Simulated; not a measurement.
How long does HSE06 take for ZnSn7O15?

The system is a supercell of composition ZnSn7O15 with a charge of +1 per cell. A run at the HSE06 level (23 atoms, 1×1×1 shifted k mesh) took 23 s, on 8 threads of an Intel Xeon 6975P-C (Granite Rapids), building on an earlier run. Every run below took under a minute.

Cell: 23 atoms, edges of 6.827, 6.827 and 6.476 Å, angles of 90°, 13.12 Å³ per atom. Single points with forces, run with an electronic-structure code. Settings: a 1×1×1 shifted k mesh; spin-polarised; total moment held. Each run used 8 threads of an Intel Xeon 6975P-C (Granite Rapids).

Method  Basis                         Gap (eV)  Largest force (eV/Å)  Net moment (μB)  Wall time  Notes
PBE     PAW (an earlier set), 550 eV  0.20      0.024                 1.00             2.8 s
r²SCAN  PAW (an earlier set), 500 eV  0.36      0.240                 1.00             3.7 s
HSE06   PAW (an earlier set), 420 eV  1.32      0.557                 1.00             23 s       started from an earlier run; also populations, field gradients and analysis of states

No ratio to PBE is drawn for r²SCAN or HSE06, since the runs differ in settings. At one k point in this cell, the results of HSE06 may be off.

The HSE06 run was launched with:
    dft run input.yaml --threads 8 --pin off --max-ram 18841MiB --backend cpu --events-out ev --progress --plain --runs-dir out

Each time is the wall time of a single run on a shared host, where other jobs can slow it. The times of the program are those of a development build of December 2026. With spin, its times can include a search for a lower state. Gaps lie between the cell's highest filled and lowest empty level on the k mesh. The 1×1×1 mesh is coarse, and a denser one would cost more. Results belong to these settings; their convergence is not shown here.
